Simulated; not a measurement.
What BLYP and CCSD(T) cost for SnSiH4OClF

SnSiH4OClF (SMILES [F][SnH]([Cl])[O][SiH3]) has 9 atoms, and is taken here as neutral and with spin multiplicity 1. A run at the CCSD(T)/def2-TZVPP level (252 basis functions) needed 84 s, on 4 threads of an AMD EPYC 9R45 (Zen 5). Every run below took under five minutes.

Neighbour distances include: Sn–Cl 2.30 Å, Sn–F 1.90 Å, Sn–O 1.92 Å, Si–O 1.65 Å. Single points, run with an electronic-structure code. Settings: core potential. Each run used 4 threads of an AMD EPYC 9R45 (Zen 5).

Method      Basis                       Energy (hartree)  Correlation energy (hartree)  HOMO–LUMO gap (eV)  Dipole (D)  Wall time  Notes
BLYP-D4     def2-TZVPP (252 functions)  −1141.63075       –                             4.61                –           0.85 s
revPBE-D4   def2-TZVPP (252 functions)  −1141.54968       –                             4.73                –           0.90 s
B97M-V      def2-TZVPP (252 functions)  −1141.45200       –                             5.34                –           2.9 s
r²SCAN-D4   def2-TZVPP (252 functions)  −1141.64754       –                             5.28                2.19        1.9 s      also forces
HSE06-D4    def2-TZVPP (252 functions)  −1141.23122       –                             6.31                –           1.6 s
PBE0-D4     def2-TZVPP (252 functions)  −1141.25513       –                             7.09                –           1.4 s
r²SCAN0-D4  def2-TZVPP (252 functions)  −1141.58577       –                             7.49                –           2.3 s
PBE-QIDH    def2-TZVPP (252 functions)  −1140.86851       –                             –                   –           2.5 s      16 frozen orbitals
MP2         def2-QZVPP (456 functions)  −1140.09948       −1.40458                      –                   –           8.0 s      16 frozen orbitals
RPA@PBE     def2-TZVPP (252 functions)  −1140.31569       −1.74086                      –                   –           2.4 s      16 frozen orbitals
CCSD(T)     def2-TZVPP (252 functions)  −1139.84671       −1.18660                      –                   –           84 s       16 frozen orbitals

On like hardware and at like settings, PBE-QIDH/def2-TZVPP took about 0.88 times as long as B97M-V/def2-TZVPP, RPA@PBE/def2-TZVPP about 0.81 times and CCSD(T)/def2-TZVPP about 29 times. A ratio under one can come from fewer iterations or a quieter host. No ratio to B97M-V/def2-TZVPP is drawn for MP2/def2-QZVPP, since the runs differ in settings.

The CCSD(T)/def2-TZVPP run was launched with:
    dft run in.yaml --threads 4 --pin off --events-out ev --progress --plain --max-ram 10444MiB

Each time is the wall time of a single run on a shared host, where other jobs can slow it. The program was a development build of December 2026, and later builds may differ in speed. Unless noted, its times include a search for a lower state from other starts. The results hold for the settings shown, and need not be converged.
